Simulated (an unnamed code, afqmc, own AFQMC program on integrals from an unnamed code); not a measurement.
# AlBH2 at 16 levels of theory: results, times and hardware

AlBH2 has 4 atoms, and is taken here as neutral and with spin multiplicity 1. A run at the CCSDT(Q)/cc-pVTZ level (92 basis functions) needed 79 s in the unnamed code, on 1 thread of an Arm Neoverse V1.

Neighbour distances: Al–B 2.24 Å, B–H 1.21 Å. The geometry need not be a minimum. Single points, run with the unnamed code.

| Method | Basis | Energy (hartree) | Correlation energy (hartree) | Wall time | Hardware | Notes |
| --- | --- | --- | --- | --- | --- | --- |
| PBE | cc-pVTZ (92 functions) | −268.20720 | – | 14 s | 1 thread, Arm Neoverse V1 | unrestricted |
| r²SCAN | cc-pVTZ (92 functions) | −268.34329 | – | 33 s | 1 thread, Arm Neoverse V1 | unrestricted |
| HF | cc-pVTZ (92 functions) | −267.70251 | – | 4.2 s | 1 thread, Arm Neoverse V1 | unrestricted |
| B3LYP | cc-pVTZ (92 functions) | −268.42528 | – | 8.0 s | 1 thread, Arm Neoverse V1 | unrestricted |
| PBE0 | cc-pVTZ (92 functions) | −268.23905 | – | 6.5 s | 1 thread, Arm Neoverse V1 | unrestricted |
| ωB97M-V | cc-pVTZ (92 functions) | −268.36026 | – | 18 s | 1 thread, Arm Neoverse V1 | unrestricted |
| B2PLYP | cc-pVTZ (92 functions) | −268.24762 | – | 9.0 s | 1 thread, Arm Neoverse V1 | 6 frozen orbitals; unrestricted |
| MP2 | def2-SVPD (60 functions) | −267.70940 | −0.12858 | 0.45 s | 1 thread, Arm Neoverse V2 | 6 frozen orbitals |
| RPA@PBE | cc-pVTZ (92 functions) | −268.00385 | −0.32097 | 17 s | 1 thread, Arm Neoverse V1 | 6 frozen orbitals; unrestricted |
| SC-NEVPT2(2,2) | cc-pVDZ (42 functions) | −267.80798 | – | 0.99 s | 1 thread, Arm Neoverse V1 | frozen core |
| CCSD(T) | cc-pVTZ (92 functions) | −267.88711 | −0.19209 | 1.9 s | 1 thread, Arm Neoverse V1 | 6 frozen orbitals |
| CCSD(T) | def2-TZVPP (101 functions) | −267.88302 | −0.19174 | 2.6 s | 1 × NVIDIA H100 + 1 thread, AMD EPYC 7R13 (Zen 3) | 6 frozen orbitals |
| CCSD(T) | def2-QZVPP (187 functions) | −267.89821 | −0.19923 | 24 s | 1 thread, Arm Neoverse V1 | 6 frozen orbitals |
| CCSDT | 6-31G (26 functions) | −267.75431 | −0.10677 | 2.1 s | 1 thread, Intel Xeon Platinum 8375C (Ice Lake) | 6 frozen orbitals; also forces |
| CCSDT(Q) | cc-pVTZ (92 functions) | −267.88833 | −0.19331 | 79 s | 1 thread, Arm Neoverse V1 | 6 frozen orbitals |
| CCSDTQ | 6-31G (26 functions) | −267.75446 | −0.10692 | 3.1 s | 1 thread, AMD EPYC 9R05 | 6 frozen orbitals |
| full CI | 6-31G (26 functions) | −267.75447 | – | 14 s | 1 thread, AMD EPYC 9R05 | 6 frozen orbitals |

On like hardware and at like settings, CCSDT(Q)/cc-pVTZ took about 42 times as long as CCSD(T)/cc-pVTZ. No ratio to CCSD(T)/cc-pVTZ is drawn for CCSDT/6-31G, CCSDTQ/6-31G or full CI/6-31G, since the runs differ in hardware and settings. ⟨S²⟩ of the unrestricted determinant reaches 0.71, against 0.00 for a pure spin state. CCSDT(Q)/cc-pVTZ lies 1.22 millihartree below CCSD(T)/cc-pVTZ.

The geometry is the same as above. Single points, run with afqmc (an in-house AFQMC program). Settings: 8 correlated electrons; integrals made beforehand.

| Method | Basis | Energy (hartree) | Hardware | Notes |
| --- | --- | --- | --- | --- |
| AFQMC/HF | cc-pVDZ (42 functions) | −267.84836 | 1 thread, Arm Neoverse V2 | phaseless, with the HF trial state; statistical error 1.77 millihartree |
| AFQMC/HF | cc-pVQZ (174 functions) | −267.89712 | 1 × NVIDIA H100 + 2 threads, AMD EPYC 7R13 (Zen 3) | phaseless, with the HF trial state; statistical error 1.67 millihartree |

The CCSDT(Q)/cc-pVTZ run was launched with `dft run in.yaml --threads 1 --pin off --events-out ev --progress --plain --max-ram 2393MiB`.

Times are wall-clock times, each measured once on a shared host, where other jobs can slow it. Other jobs may have used the GPU too. The times of the unnamed code are those of a development build of December 2026. Unless noted, its times include a search for a lower state from other starts. Results belong to these settings; their convergence is not shown here.
